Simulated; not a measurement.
# Timings for C4H4S2Se: r²SCAN, CCSD(T) and more

C4H4S2Se (SMILES Sc1c[se]cc1S) has 11 atoms, and is taken here as neutral and with spin multiplicity 1. A run at the CCSD(T)/def2-SVP level (144 basis functions) needed 83 s, on 2 threads of an Intel Xeon at 2.5 GHz (Skylake/Cascade Lake). Every run below took under five minutes.

Neighbour distances include: C–Se 1.86 Å, C–S 1.77 Å, C–C 1.37 to 1.45 Å, S–H 1.36 Å. Single points, run with an electronic-structure code. Each one ran with 2 threads of an Intel Xeon at 2.5 GHz (Skylake/Cascade Lake).
- MP2 (def2-TZVPP, 312 functions; 23 frozen orbitals): 42 s; energy −3350.01137 hartree, correlation energy −1.26604 hartree
- CCSD(T) (def2-SVP, 144 functions; 23 frozen orbitals): 83 s; energy −3349.11207 hartree, correlation energy −1.11298 hartree

No cost ratio is given, since the runs differ in settings.

Another geometry was used too. Neighbour distances include: C–Se 1.85 Å, C–S 1.76 to 1.77 Å, C–C 1.36 to 1.43 Å, S–H 1.34 Å. Single point, computed with an electronic-structure code. Settings: def2-SVP (144 functions); no search from other starts. r²SCAN-D4 took 6.0 s on 2 threads of an Intel Xeon at 2.5 GHz (Skylake/Cascade Lake). Result: energy −3351.94877 hartree, HOMO–LUMO gap 3.91 eV.

The CCSD(T)/def2-SVP run was launched with `dft run input.yaml --threads 2 --pin off --max-ram 5220MiB --events-out events.jsonl --progress --plain --runs-dir runs`.

Each time is the wall time of a single run on a shared host, where other jobs can slow it. The program was a development build of December 2026, and later builds may differ in speed. Unless noted, its times include a search for a lower state from other starts. The results hold for the settings shown, and need not be converged.
